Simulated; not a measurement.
# The cost of calculations on C4H3BN2S

C4H3BN2S (SMILES Bc1cnc(C#N)s1) has 11 atoms, and is taken here as neutral and with spin multiplicity 1. A run at the CCSD(T)/def2-SVP level (131 basis functions) needed 68 s, on 2 threads of an Intel Xeon at 2.5 GHz (Skylake/Cascade Lake).

Neighbour distances include: C–S 1.74 to 1.75 Å, C–N 1.17 to 1.35 Å, C–C 1.41 to 1.42 Å, B–C 1.53 Å. Single points, computed with an electronic-structure code. Each run used 2 threads of an Intel Xeon at 2.5 GHz (Skylake/Cascade Lake).

| Method | Basis | Energy (hartree) | Correlation energy (hartree) | Wall time | Notes |
| --- | --- | --- | --- | --- | --- |
| MP2 | def2-TZVPP (301 functions) | −685.67552 | −1.27517 | 53 s | 12 frozen orbitals |
| CCSD(T) | def2-SVP (131 functions) | −685.05944 | −1.12426 | 68 s | 12 frozen orbitals |

No cost ratio is given, since the runs differ in settings.

Another geometry was used too. Neighbour distances include: C–S 1.74 to 1.75 Å, C–N 1.15 to 1.33 Å, C–C 1.39 to 1.40 Å, B–C 1.53 Å. Single point, run with an electronic-structure code. Settings: def2-SVP (131 functions); no search from other starts. r²SCAN-D4 took 6.3 s on 2 threads of an Intel Xeon at 2.5 GHz (Skylake/Cascade Lake). Result: energy −686.19943 hartree, HOMO–LUMO gap 3.52 eV.

The CCSD(T)/def2-SVP run was launched with `dft run input.yaml --threads 2 --pin off --max-ram 5220MiB --events-out events.jsonl --progress --plain --runs-dir runs`.

Times are wall-clock times, each measured once on a host shared with other jobs, which makes it rough. The times of the program are those of a development build of December 2026. Unless noted, its times include a search for a lower state from other starts. Results belong to these settings; their convergence is not shown here.
